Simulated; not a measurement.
# Rb2TeBr6: results and run times by method

The system is a crystal of composition Rb2TeBr6. A relaxation of cell and atoms at the r²SCAN+rVV10 level (9 atoms, 4×4×4 k mesh) finished in 32 s, on 4 threads of an Arm Neoverse V1. Every run below took under five minutes.

Starting cell: 9 atoms, space group Fm-3m, edges of 7.578 Å, angles of 60°, 34.19 Å³ per atom. Relaxation of cell and atoms, run with an electronic-structure code. Settings: plane waves to 500 eV with PAW; a 4×4×4 k mesh; no spin polarisation. r²SCAN+rVV10 took 32 s on 4 threads of an Arm Neoverse V1. Result: relaxed volume 34.03 Å³/atom, gap 2.01 eV.

Starting cell: 9 atoms, space group Fm-3m, edges of 7.673 Å, angles of 60°, 35.50 Å³ per atom. Relaxation of cell and atoms, run with an electronic-structure code. Settings: plane waves to 420 eV with PAW; a 6×6×6 k mesh; no spin polarisation. PBE took 87 s on 1 thread of an Arm Neoverse V1. Result: relaxed volume 37.99 Å³/atom, gap 2.05 eV.

The r²SCAN+rVV10 run was launched with `dft run input.yaml --threads 4 --pin off --max-ram 4608MiB --backend cpu --events-out ev --progress --plain --runs-dir out`.

Each time is the wall time of a single run on a host shared with other jobs, which makes it rough. The times of the program are those of a development build of December 2026. Gaps are read on the k mesh, which can miss the band edges. The results hold for the settings shown, and need not be converged.
